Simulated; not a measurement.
# W24AsS47 at 3 levels of theory: results, times and hardware

The system is a supercell of composition W24AsS47. A run at the HSE06 level (72 atoms, 1×1×1 shifted k mesh) took 2.0 min, on one NVIDIA H100 GPU and 4 threads of an AMD EPYC 7R13 (Zen 3), building on an earlier run. Every run below took under five minutes.

Cell: 72 atoms, edges of 10.833, 10.833 and 12.165 Å, angles of 90°, 90° and 120°, 17.17 Å³ per atom. Single points with forces, computed with an electronic-structure code. Settings: spin-polarised; total moment held. Each run used one NVIDIA H100 GPU and 4 threads of an AMD EPYC 7R13 (Zen 3).

| Method | Basis | k mesh | Gap (eV) | Largest force (eV/Å) | Net moment (μB) | Wall time | Notes |
| --- | --- | --- | --- | --- | --- | --- | --- |
| PBE | PAW (an earlier set), 420 eV | 2×2×2 shifted | none | 0.116 | 1.00 | 29 s | started from an earlier run; also populations, field gradients and analysis of states |
| r²SCAN | PAW (an earlier set), 500 eV | 2×2×2 shifted | none | 0.451 | 1.00 | 25 s |  |
| HSE06 | PAW (an earlier set), 420 eV | 1×1×1 shifted | – | 0.647 | – | 2.0 min | started from an earlier run; also populations, field gradients and analysis of states |

No ratio to PBE is drawn for r²SCAN or HSE06, since the runs differ in settings. At one k point in this cell, the results of HSE06 may be off.

Times are wall-clock times, each measured once on a shared host, where other jobs can slow it. Other jobs may have used the GPU too. The program was a development build of December 2026, and later builds may differ in speed. With spin, its times can include a search for a lower state. Results belong to these settings; their convergence is not shown here.
